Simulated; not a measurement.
# How long does CCSDT(Q) take for CHGeP?

CHGeP has 4 atoms, and is taken here with a charge of +1 and with spin multiplicity 4, which need not be its ground state. A run at the CCSDT(Q)/cc-pVDZ level (64 basis functions) needed 1.8 min, on 1 thread of an Arm Neoverse V2. Every run below took under five minutes.

Neighbour distances: Ge–P 2.23 Å, C–P 1.66 Å, Ge–H 1.55 Å. Single points, run with an electronic-structure code. Hardware for each run: 1 thread of an Arm Neoverse V2.

| Method | Basis | Energy (hartree) | Correlation energy (hartree) | Wall time | Notes |
| --- | --- | --- | --- | --- | --- |
| BLYP | cc-pVDZ (64 functions) | −2456.54656 | – | 13 s | unrestricted |
| PBE | cc-pVDZ (64 functions) | −2455.97377 | – | 13 s | unrestricted |
| r²SCAN | cc-pVDZ (64 functions) | −2456.43703 | – | 23 s | unrestricted |
| HF | cc-pVDZ (64 functions) | −2454.06810 | – | 8.0 s | unrestricted |
| B3LYP | cc-pVDZ (64 functions) | −2456.54821 | – | 11 s | unrestricted |
| PBE0 | cc-pVDZ (64 functions) | −2456.04823 | – | 6.0 s | unrestricted |
| ωB97M-V | cc-pVDZ (64 functions) | −2456.33095 | – | 27 s | unrestricted |
| B2PLYP | cc-pVDZ (64 functions) | −2455.89391 | – | 19 s | 20 frozen orbitals; unrestricted |
| MP2 | 6-31G* (71 functions) | −2453.98591 | −0.19362 | 8.5 s | 20 frozen orbitals; unrestricted |
| RPA@PBE | cc-pVDZ (64 functions) | −2454.47581 | −0.48723 | 19 s | 20 frozen orbitals; unrestricted |
| FIC-NEVPT4(SD)(9,8) | STO-3G (33 functions) | −2426.40538 | – | 7.0 s | frozen core; restricted open-shell |
| CCSD(T) | cc-pVDZ (64 functions) | −2454.34753 | −0.27943 | 38 s | 20 frozen orbitals; unrestricted |
| CCSDT(Q) | cc-pVDZ (64 functions) | −2454.35431 | −0.28621 | 1.8 min | 20 frozen orbitals; unrestricted |

No ratio to PBE/cc-pVDZ is drawn for the higher levels, because of different settings or searches for a lower state. ⟨S²⟩ of the unrestricted determinant reaches 4.70, against 3.75 for a pure spin state. CCSDT(Q)/cc-pVDZ lies 6.78 millihartree below CCSD(T)/cc-pVDZ. The T1 diagnostic reaches 0.088, so coupled cluster is less dependable here than usual.

The CCSDT(Q)/cc-pVDZ run was launched with `dft run in.yaml --threads 1 --pin off --events-out ev --progress --plain --max-ram 2393MiB`.

Times are wall-clock times, each measured once on a host shared with other jobs, which makes it rough. The program was a development build of December 2026, and later builds may differ in speed. Unless noted, its times include a search for a lower state from other starts. Results belong to these settings; their convergence is not shown here.
